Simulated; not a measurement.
# CH8ClNSi at 2 levels of theory: results, times and hardware

CH8ClNSi has 12 atoms, and is taken here as neutral and with spin multiplicity 1. A geometry optimisation at the PBE0-D4/cc-pVDZ level (104 basis functions) took 63 s, on 2 threads of an Arm Neoverse N1.

Neighbour distances at the start include: Si–Cl 2.09 Å, C–N 1.45 Å, Si–H 1.45 to 1.50 Å, N–H 1.02 Å. No bond of normal length joins SiH3Cl and CH5N, which come within 1.93 Å. Geometry optimisation, run with an electronic-structure code. Settings: cc-pVDZ (104 functions). PBE0-D4 took 63 s on 2 threads of an Arm Neoverse N1. Result: energy −847.00277 hartree, dipole 2.04 D.

Neighbour distances at the start include: Si–Cl 2.12 Å, C–N 1.46 Å, Si–H 1.50 to 1.51 Å, N–H 1.03 Å. No bond of normal length joins SiH3Cl and CH5N, which come within 2.63 Å. Geometry optimisation, computed with an electronic-structure code. Settings: def2-SVP (104 functions). PBE took 56 s on 2 threads of an Arm Neoverse N1. Result: energy −846.60224 hartree, dipole 3.59 D.

The PBE0-D4/cc-pVDZ run was launched with `dft run input.yaml --threads 2 --pin off --max-ram 3072MiB --backend cpu --events-out ev --progress --plain --runs-dir out`.

Times are wall-clock times, each measured once on a shared host, where other jobs can slow it. The program was a development build of December 2026, and later builds may differ in speed. Unless noted, its times include a search for a lower state from other starts. The results hold for the settings shown, and need not be converged.
